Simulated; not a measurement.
# C33H18N2S6 at 2 levels of theory: results, times and hardware

C33H18N2S6 (SMILES CN(C)c1cc2cc3sc(-c4cc5cc6sc(-c7cc8cc9sc(C#N)cc9cc8s7)cc6cc5s4)cc3cc2s1) has 59 atoms, and is taken here as neutral and with spin multiplicity 3, which need not be its ground state. A run at the PBE0-D4/def2-SVP level (688 basis functions) needed 19 s, on one NVIDIA H100 GPU and 2 threads of an AMD EPYC 7R13 (Zen 3). Every run below took under a minute.

Neighbour distances: C–S 1.75 to 1.78 Å, C–N 1.18 to 1.45 Å, C–C 1.38 to 1.44 Å, C–H 1.10 to 1.12 Å. Single points, computed with an electronic-structure code. Settings: def2-SVP (688 functions); unrestricted; no search from other starts; density fitting. Each run used one NVIDIA H100 GPU and 2 threads of an AMD EPYC 7R13 (Zen 3).
- PBE-D4 (started from an earlier run): 12 s; energy −3762.67317 hartree
- PBE0-D4: 19 s; energy −3762.91711 hartree

No cost ratio is given, since the runs differ in settings.

The PBE0-D4 run was launched with `dft run in.yaml --threads 2 --pin off --events-out ev --progress --plain --max-ram 22528MiB --backend cuda --devices 0, --max-vram 18GiB`.

Each time is the wall time of a single run on a shared host, where other jobs can slow it. Other jobs may have used the GPU too. The times of the program are those of a development build of December 2026. The results hold for the settings shown, and need not be converged.
